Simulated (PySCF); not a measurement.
# How long does CAM-B3LYP take for YH2S2?

YH2S2 has 5 atoms, and is taken here with a charge of +1 and with spin multiplicity 1. A run at the CAM-B3LYP level (77 basis functions) finished in 2.8 s in PySCF, on 2 threads of an Arm Neoverse V2, building on an earlier run. Every run below took under ten seconds.

Neighbour distances: Y–S 2.45 Å, S–H 1.36 Å. Single points with forces, run with PySCF 2.14.0. Settings: Y def2-SVP with ECP28, S def2-SVP, H def2-SVP (77 functions); density fitting; started from an earlier run. Each run used 2 threads of an Arm Neoverse V2.
- revPBE: 2.3 s; energy −835.37910 hartree, HOMO–LUMO gap 2.98 eV
- CAM-B3LYP: 2.8 s; energy −835.46075 hartree, HOMO–LUMO gap 6.62 eV

No cost ratio is given, because of a start from an earlier run.

The CAM-B3LYP run was launched with `OMP_NUM_THREADS=2 python run.py`.

Each time is the wall time of a single run on a host shared with other jobs, which makes it rough. Results belong to these settings; their convergence is not shown here.
